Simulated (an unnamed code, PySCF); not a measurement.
# Timings for ZrH4O4: PBE and ωB97M-V

ZrH4O4 has 9 atoms, and is taken here as neutral and with spin multiplicity 1. A run at the ωB97M-V/def2-TZVPP level (236 basis functions) took 67 s in PySCF, on 4 threads of an Intel Xeon Platinum 8488C (Sapphire Rapids).

Neighbour distances: Zr–O 1.89 Å, Zr–H 2.52 Å, O–H 0.97 Å. Single point, computed with PySCF 2.14.0. Settings: def2-TZVPP (236 functions); density fitting; core potential. ωB97M-V took 67 s on 4 threads of an Intel Xeon Platinum 8488C (Sapphire Rapids). Result: energy −350.57589 hartree, HOMO–LUMO gap 11.79 eV, dipole 0.01 D.

Neighbour distances at the start: Zr–O 1.89 Å, Zr–H 2.52 Å, O–H 0.97 Å. Geometry optimisation, run with the unnamed code. Settings: def2-SVP (107 functions); no search from other starts; core potential; PBE-D4. Result: energy −350.08564 hartree, HOMO–LUMO gap 6.02 eV.

The ωB97M-V/def2-TZVPP run was launched with `python input.py`.

Times are wall-clock times, each measured once on a shared host, where other jobs can slow it. The results hold for the settings shown, and need not be converged.
